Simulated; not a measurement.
# In3AlSb4 at 3 levels of theory: results, times and hardware

The system is a periodic cell of composition In3AlSb4. A relaxation of cell and atoms at the r²SCAN level (16 atoms, 4×4×4 k mesh) needed 2.7 min, on 8 threads of an Intel Xeon 6975P-C (Granite Rapids).

Starting cell: 16 atoms, space group P1, edges of 7.830, 7.830 and 9.041 Å, angles of 90°, 106.8° and 99.6°, 32.66 Å³ per atom. Relaxations of cell and atoms, run with an electronic-structure code. Settings: a 4×4×4 k mesh; no spin polarisation.

| Method | Basis | Relaxed volume (Å³/atom) | Gap (eV) | Wall time | Hardware |
| --- | --- | --- | --- | --- | --- |
| PBE | PAW (an earlier set), 420 eV | 34.76 | none | 2.8 min | 8 threads, Arm Neoverse V2 |
| PBEsol | PAW (an earlier set), 420 eV | 33.14 | 0.06 | 3.0 min | 8 threads, Arm Neoverse V2 |
| r²SCAN | PAW (an earlier set), 500 eV | 33.63 | 0.48 | 2.7 min | 8 threads, Intel Xeon 6975P-C (Granite Rapids) |

No ratio to PBE is drawn for r²SCAN, since the runs differ in hardware and settings.

The r²SCAN run was launched with `dft run input.yaml --threads 8 --pin off --max-ram 22528MiB --backend cpu --events-out ev --progress --plain --runs-dir out`.

Each time is the wall time of a single run on a shared host, where other jobs can slow it. The times of the program are those of a development build of December 2026. Gaps are read on the k mesh, which can miss the band edges. Results belong to these settings; their convergence is not shown here.
